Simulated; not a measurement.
Li7Nb9O24: results and run times by method

The system is a supercell of composition Li7Nb9O24 with a charge of −1 per cell. A run at the HSE06 level (40 atoms, 1×1×1 shifted k mesh) needed 2.5 min, on 8 threads of an Arm Neoverse V2, building on an earlier run. Every run below took under five minutes.

Cell: 40 atoms, edges of 5.550, 11.101 and 11.101 Å, angles of 55.7°, 10.90 Å³ per atom. Single points with forces, run with an electronic-structure code. Settings: a 1×1×1 shifted k mesh; spin-polarised; total moment held. Hardware for each run: 8 threads of an Arm Neoverse V2.

Method  Basis                         Gap (eV)  Largest force (eV/Å)  Net moment (μB)  Wall time  Notes
PBE     PAW (an earlier set), 550 eV  0.32      0.026                 1.00             11 s
r²SCAN  PAW (an earlier set), 500 eV  0.51      0.234                 1.00             19 s
HSE06   PAW (an earlier set), 420 eV  1.11      0.663                 1.00             2.5 min    started from an earlier run; also populations, field gradients and analysis of states

No ratio to PBE is drawn for r²SCAN or HSE06, since the runs differ in settings. At one k point in this cell, the results of HSE06 may be off.

The HSE06 run was launched with:
    dft run input.yaml --threads 8 --pin off --max-ram 18841MiB --backend cpu --events-out ev --progress --plain --runs-dir out

Each time is the wall time of a single run on a shared host, where other jobs can slow it. The program was a development build of December 2026, and later builds may differ in speed. With spin, its times can include a search for a lower state. Gaps lie between the cell's highest filled and lowest empty level on the k mesh. The 1×1×1 mesh is coarse, and a denser one would cost more. Results belong to these settings; their convergence is not shown here.
